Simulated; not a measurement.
# The cost of calculations on Ge2HF

Ge2HF has 4 atoms, and is taken here as neutral and with spin multiplicity 1. A run at the CCSDT(Q)/cc-pVDZ level (73 basis functions) finished in 4.7 s, on one NVIDIA H100 GPU and 2 threads of an AMD EPYC 7R13 (Zen 3). Every run below took under a minute.

Neighbour distances: Ge–Ge 2.39 Å, Ge–F 1.75 Å, Ge–H 1.56 Å. Single points, computed with an electronic-structure code. Settings: cc-pVDZ (73 functions).

| Method | Energy (hartree) | Correlation energy (hartree) | Dipole (D) | Wall time | Hardware | Notes |
| --- | --- | --- | --- | --- | --- | --- |
| PBE | −4253.64562 | – | – | 13 s | 1 thread, AMD EPYC 7R13 (Zen 3) | unrestricted |
| r²SCAN | −4254.30177 | – | 1.61 | 47 s | 1 thread, AMD EPYC 7R13 (Zen 3) | unrestricted; also forces |
| HF | −4250.67499 | – | – | 12 s | 1 thread, AMD EPYC 7R13 (Zen 3) | unrestricted |
| B3LYP | −4254.45858 | – | – | 21 s | 1 thread, AMD EPYC 7R13 (Zen 3) | unrestricted |
| HSE06 | −4253.74282 | – | – | 29 s | 1 thread, AMD EPYC 7R13 (Zen 3) | unrestricted |
| ωB97M-V | −4254.10691 | – | 1.77 | 50 s | 1 thread, AMD EPYC 7R13 (Zen 3) | unrestricted; also forces |
| B2PLYP | −4253.45752 | – | – | 23 s | 1 thread, AMD EPYC 7R13 (Zen 3) | 29 frozen orbitals; unrestricted |
| RPA@PBE | −4251.17850 | −0.56248 | – | 19 s | 1 thread, AMD EPYC 7R13 (Zen 3) | 29 frozen orbitals; unrestricted |
| CCSD(T) | −4251.04325 | −0.38476 | – | 7.0 s | 1 thread, AMD EPYC 7R13 (Zen 3) | 29 frozen orbitals; also forces |
| CCSDT(Q) | −4251.04598 | −0.38748 | – | 4.7 s | 1 × NVIDIA H100 + 2 threads, AMD EPYC 7R13 (Zen 3) | 29 frozen orbitals |

No ratio to PBE is drawn for the higher levels, because of different hardware or settings or searches for a lower state. ⟨S²⟩ of the unrestricted determinant reaches 1.02, against 0.00 for a pure spin state. CCSDT(Q) lies 2.73 millihartree below CCSD(T).

The CCSDT(Q) run was launched with `dft run in.yaml --threads 2 --pin off --events-out ev --progress --plain --max-ram 24576MiB --backend cuda --devices 0, --max-vram 18GiB`.

Times are wall-clock times, each measured once on a host shared with other jobs, which makes it rough. Other jobs may have used the GPU too. The times of the program are those of a development build of December 2026. Unless noted, its times include a search for a lower state from other starts. Results belong to these settings; their convergence is not shown here.
